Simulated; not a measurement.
# What MP2 and CCSD(T) cost for WN3H4F

WN3H4F has 9 atoms, and is taken here as neutral and with spin multiplicity 3, which need not be its ground state. A run at the CCSD(T)/def2-SVP level (108 basis functions) took 1.9 min, on 2 threads of an Intel Xeon Platinum 8488C (Sapphire Rapids).

Neighbour distances: W–F 1.90 Å, W–N 1.76 to 1.96 Å, W–H 1.75 Å, N–H 1.02 Å. Single points, computed with an electronic-structure code. Settings: unrestricted; core potential. Each one ran with 2 threads of an Intel Xeon Platinum 8488C (Sapphire Rapids).

| Method | Basis | Energy (hartree) | Correlation energy (hartree) | Wall time | Notes |
| --- | --- | --- | --- | --- | --- |
| MP2 | def2-TZVPP (236 functions) | −332.89998 | −1.31196 | 1.7 min | 4 frozen orbitals |
| CCSD(T) | def2-SVP (108 functions) | −332.29340 | −1.06842 | 1.9 min | 4 frozen orbitals |

No ratio is drawn from the two times, since the runs differ in settings. ⟨S²⟩ of the unrestricted determinant reaches 2.59, against 2.00 for a pure spin state.

The CCSD(T)/def2-SVP run was launched with `dft run input.yaml --threads 2 --pin off --max-ram 5220MiB --events-out events.jsonl --progress --plain --runs-dir runs`.

Each time is the wall time of a single run on a shared host, where other jobs can slow it. The program was a development build of December 2026, and later builds may differ in speed. Unless noted, its times include a search for a lower state from other starts. The results hold for the settings shown, and need not be converged.
